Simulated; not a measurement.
GeOF: results and run times by method

GeOF has 3 atoms, and is taken here as neutral and with spin multiplicity 4, which need not be its ground state. A run at the CCSDT(Q)/cc-pVDZ level (55 basis functions) finished in 77 s, on 1 thread of an Arm Neoverse V2. Every run below took under five minutes.

Neighbour distances: Ge–F 1.74 Å, Ge–O 1.87 Å. Single points, computed with an electronic-structure code.

Method    Basis                       Energy (hartree)  Correlation energy (hartree)  Dipole (D)  Wall time  Hardware                                            Notes
BLYP      cc-pVDZ (55 functions)      −2251.94630       –                             –           7.0 s      1 thread, Arm Neoverse V2                           unrestricted
PBE       cc-pVDZ (55 functions)      −2251.41558       –                             –           6.5 s      1 thread, Arm Neoverse V2                           unrestricted
r²SCAN    cc-pVDZ (55 functions)      −2251.81728       –                             1.49        14 s       1 thread, Arm Neoverse V2                           unrestricted; also forces
HF        cc-pVDZ (55 functions)      −2249.55461       –                             –           3.5 s      1 thread, Arm Neoverse V2                           unrestricted
B3LYP     cc-pVDZ (55 functions)      −2251.94107       –                             –           7.0 s      1 thread, Arm Neoverse V2                           unrestricted
PBE0      cc-pVDZ (55 functions)      −2251.46504       –                             1.61        7.5 s      1 thread, Arm Neoverse V2                           unrestricted; also forces
ωB97M-V   cc-pVDZ (55 functions)      −2251.74060       –                             1.65        33 s       1 thread, Arm Neoverse V2                           unrestricted; also forces
B2PLYP    cc-pVDZ (55 functions)      −2251.35158       –                             –           8.0 s      1 thread, Arm Neoverse V2                           16 frozen orbitals; unrestricted
MP2       STO-3G (28 functions)       −2223.57379       −0.05453                      –           0.90 s     1 thread, Arm Neoverse V2                           16 frozen orbitals; restricted open-shell
RPA@PBE   cc-pVDZ (55 functions)      −2250.12532       −0.62624                      –           9.0 s      1 thread, Arm Neoverse V2                           16 frozen orbitals; unrestricted
CCSD      cc-pVDZ (55 functions)      −2249.95546       −0.40085                      –           12 s       1 thread, Arm Neoverse V2                           16 frozen orbitals; unrestricted
CCSD(T)   cc-pVDZ (55 functions)      −2249.96409       −0.40949                      –           21 s       1 thread, Arm Neoverse V2                           16 frozen orbitals; unrestricted; also forces
CCSD(T)   def2-TZVPP (110 functions)  −2250.20135       −0.54754                      –           31 s       1 × NVIDIA H100 + 2 threads, AMD EPYC 7R13 (Zen 3)  16 frozen orbitals; restricted open-shell
CCSDT     STO-3G (28 functions)       −2240.51661       −0.08695                      –           67 s       1 thread, Arm Neoverse V2                           no frozen orbitals; restricted open-shell; scalar-relativistic; also forces
CCSDT(Q)  cc-pVDZ (55 functions)      −2249.96655       −0.41194                      –           77 s       1 thread, Arm Neoverse V2                           16 frozen orbitals; unrestricted

No ratio to PBE/cc-pVDZ is drawn for the higher levels, because of different hardware or settings or searches for a lower state. CCSDT(Q)/cc-pVDZ lies 2.46 millihartree below CCSD(T)/cc-pVDZ.

The CCSDT(Q)/cc-pVDZ run was launched with:
    dft run in.yaml --threads 1 --pin off --events-out ev --progress --plain --max-ram 2393MiB

Each time is the wall time of a single run on a host shared with other jobs, which makes it rough. Other jobs may have used the GPU too. The times of the program are those of a development build of December 2026. Unless noted, its times include a search for a lower state from other starts. Results belong to these settings; their convergence is not shown here.
